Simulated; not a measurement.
# Timings for C4H6F2: PBE, CCSD(T) and more

C4H6F2 (SMILES FCC=CCF) has 12 atoms, and is taken here as neutral and with spin multiplicity 1. A run at the CCSD(T)/def2-TZVPP level (270 basis functions) needed 2.6 min, on 4 threads of an Intel Xeon at 2.8 GHz. Every run below took under five minutes.

Neighbour distances: C–F 1.38 to 1.39 Å, C–C 1.32 to 1.49 Å, C–H 1.09 to 1.10 Å. Single points, run with an electronic-structure code. Each one ran with 4 threads of an Intel Xeon at 2.8 GHz.

| Method | Basis | Energy (hartree) | Correlation energy (hartree) | HOMO–LUMO gap (eV) | Dipole (D) | Wall time | Notes |
| --- | --- | --- | --- | --- | --- | --- | --- |
| PBE-D4 | def2-TZVPP (270 functions) | −355.44150 | – | 5.42 | 2.64 | 2.1 s | also forces |
| r²SCAN-D4 | def2-TZVPP (270 functions) | −355.65728 | – | 5.86 | 2.75 | 3.6 s | also forces |
| PBE0-D4 | def2-TZVPP (270 functions) | −355.45943 | – | 7.64 | – | 2.4 s |  |
| ωB97M-V | def2-TZVPP (270 functions) | −355.70973 | – | 12.01 | 2.81 | 7.5 s | also forces |
| ωB97X-V | def2-TZVPP (270 functions) | −355.72355 | – | 12.24 | – | 5.5 s |  |
| B2PLYP | def2-TZVPP (270 functions) | −355.58508 | – | – | – | 4.6 s | 6 frozen orbitals |
| MP2 | def2-QZVPP (522 functions) | −355.21727 | −1.24362 | – | – | 19 s | 6 frozen orbitals |
| CCSD(T) | def2-TZVPP (270 functions) | −355.19106 | −1.23310 | – | – | 2.6 min | 6 frozen orbitals |

At the same numerical settings on the same kind of machine, r²SCAN-D4/def2-TZVPP took about 1.7 times as long as PBE-D4/def2-TZVPP, and ωB97M-V/def2-TZVPP about 3.6 times. No ratio to PBE-D4/def2-TZVPP is drawn for the other higher levels, since the runs differ in settings.

The CCSD(T)/def2-TZVPP run was launched with `dft run in.yaml --threads 4 --pin off --events-out ev --progress --plain --max-ram 10444MiB`.

Each time is the wall time of a single run on a shared host, where other jobs can slow it. The times of the program are those of a development build of December 2026. Unless noted, its times include a search for a lower state from other starts. Results belong to these settings; their convergence is not shown here.
